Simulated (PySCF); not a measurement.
# PbBr3: results and run times by method

PbBr3 has 4 atoms, and is taken here with a charge of −1 and with spin multiplicity 1. A run at the B3LYP level (122 basis functions) finished in 7.3 s in PySCF, on 2 threads of an Arm Neoverse V1, building on an earlier run.

Neighbour distances: Pb–Br 2.78 Å. Single points with forces, run with PySCF 2.14.0. Settings: Pb def2-SVP with ECP60, Br def2-SVP (122 functions); density fitting; started from an earlier run. Hardware for each run: 2 threads of an Arm Neoverse V1.

| Method | Energy (hartree) | HOMO–LUMO gap (eV) | Wall time |
| --- | --- | --- | --- |
| BP86 | −7915.64754 | 3.60 | 5.7 s |
| revPBE | −7914.08549 | 3.66 | 5.8 s |
| M06-L | −7914.51314 | 4.07 | 8.2 s |
| B3LYP | −7914.82300 | 4.85 | 7.3 s |

No ratio to BP86 is drawn for M06-L or B3LYP, because of a start from an earlier run.

The B3LYP run was launched with `OMP_NUM_THREADS=2 python run.py`.

Each time is the wall time of a single run on a shared host, where other jobs can slow it. The results hold for the settings shown, and need not be converged.
